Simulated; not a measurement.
The cost of calculations on CH5BF3N

CH5BF3N (SMILES C[NH2+][B-](F)(F)F) has 11 atoms, and is taken here as neutral and with spin multiplicity 1. A run at the CCSD(T)/def2-TZVPP level (256 basis functions) needed 4.6 min, on 4 threads of an Arm Neoverse V1. Every run below took under five minutes.

Neighbour distances include: B–F 1.37 Å, C–N 1.47 Å, B–N 1.66 Å, N–H 1.02 Å. Single points, computed with an electronic-structure code. Each one ran with 4 threads of an Arm Neoverse V1.

Method     Basis                       Energy (hartree)  Correlation energy (hartree)  HOMO–LUMO gap (eV)  Dipole (D)  Wall time  Notes
LDA        def2-TZVPP (256 functions)  −417.63700        –                             7.37                –           1.2 s
revPBE-D4  def2-TZVPP (256 functions)  −420.51518        –                             7.21                –           1.9 s
B97M-V     def2-TZVPP (256 functions)  −420.53901        –                             8.14                –           9.0 s
r²SCAN-D4  def2-TZVPP (256 functions)  −420.45494        –                             8.52                6.19        4.7 s      also forces
HSE06-D4   def2-TZVPP (256 functions)  −420.19865        –                             9.31                –           3.1 s
LC-ωPBE    def2-TZVPP (256 functions)  −420.41201        –                             14.97               –           2.5 s
PBE0-D4    def2-TZVPP (256 functions)  −420.21807        –                             10.08               –           2.8 s
B2PLYP     def2-TZVPP (256 functions)  −420.38629        –                             –                   –           5.5 s      6 frozen orbitals
MP2        def2-QZVPP (492 functions)  −420.00838        −1.35648                      –                   –           23 s       6 frozen orbitals
RPA@PBE    def2-TZVPP (256 functions)  −420.49151        −1.92434                      –                   –           6.0 s      6 frozen orbitals
CCSD(T)    def2-TZVPP (256 functions)  −419.94744        −1.31401                      –                   –           4.6 min    6 frozen orbitals

At the same numerical settings on the same kind of machine, B2PLYP/def2-TZVPP took about 4.6 times as long as LDA/def2-TZVPP, RPA@PBE/def2-TZVPP about 5.0 times and CCSD(T)/def2-TZVPP about 230 times. No ratio to LDA/def2-TZVPP is drawn for r²SCAN-D4/def2-TZVPP or MP2/def2-QZVPP, since the runs differ in settings.

The CCSD(T)/def2-TZVPP run was launched with:
    dft run in.yaml --threads 4 --pin off --events-out ev --progress --plain --max-ram 10444MiB

Each time is the wall time of a single run on a host shared with other jobs, which makes it rough. The program was a development build of December 2026, and later builds may differ in speed. Unless noted, its times include a search for a lower state from other starts. The results hold for the settings shown, and need not be converged.
